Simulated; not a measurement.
The cost of calculations on LiAl

LiAl has 2 atoms, and is taken here with a charge of −1 and with spin multiplicity 2. A run at the CCSDT(Q)/aug-cc-pVTZ level (96 basis functions) finished in 3.5 min, on 1 thread of an Intel Xeon at 2.8 GHz. Every run below took under five minutes.

Neighbour distances: Li–Al 2.64 Å. Single points, computed with an electronic-structure code. Hardware for each run: 1 thread of an Intel Xeon at 2.8 GHz.

Method    Basis                       Energy (hartree)  Correlation energy (hartree)  Wall time  Notes
PBE       aug-cc-pVTZ (96 functions)  −249.75524        –                             23 s       unrestricted
r²SCAN    aug-cc-pVTZ (96 functions)  −249.87993        –                             53 s       unrestricted; also forces
HF        aug-cc-pVTZ (96 functions)  −249.34314        –                             7.5 s      unrestricted
B3LYP     aug-cc-pVTZ (96 functions)  −249.93894        –                             27 s       unrestricted
r²SCAN0   aug-cc-pVTZ (96 functions)  −249.87452        –                             51 s       unrestricted
ωB97M-V   aug-cc-pVTZ (96 functions)  −249.87535        –                             58 s       unrestricted; also forces
PBE-QIDH  aug-cc-pVTZ (96 functions)  −249.67763        –                             30 s       6 frozen orbitals; unrestricted
MP2       def2-TZVP (51 functions)    −249.38020        −0.05157                      2.5 s      6 frozen orbitals; unrestricted; also forces
RPA@PBE   aug-cc-pVTZ (96 functions)  −249.49196        −0.17456                      39 s       6 frozen orbitals; unrestricted
CCSD(T)   aug-cc-pVTZ (96 functions)  −249.42278        −0.07964                      1.7 min    6 frozen orbitals; unrestricted; also forces
CCSDT(Q)  aug-cc-pVTZ (96 functions)  −249.42676        −0.11334                      3.5 min    6 frozen orbitals; restricted open-shell

No ratio to PBE/aug-cc-pVTZ is drawn for the higher levels, because of different settings or searches for a lower state. The highest filled level lies above zero in at least one run, where the extra charge is then held only by the finite basis. ⟨S²⟩ of the unrestricted determinant reaches 1.68, against 0.75 for a pure spin state. The T1 diagnostic reaches 0.090, so coupled cluster is less dependable here than usual.

The CCSDT(Q)/aug-cc-pVTZ run was launched with:
    dft run in.yaml --threads 1 --pin off --events-out ev --progress --plain --max-ram 2393MiB

Times are wall-clock times, each measured once on a host shared with other jobs, which makes it rough. The program was a development build of December 2026, and later builds may differ in speed. Unless noted, its times include a search for a lower state from other starts. Results belong to these settings; their convergence is not shown here.
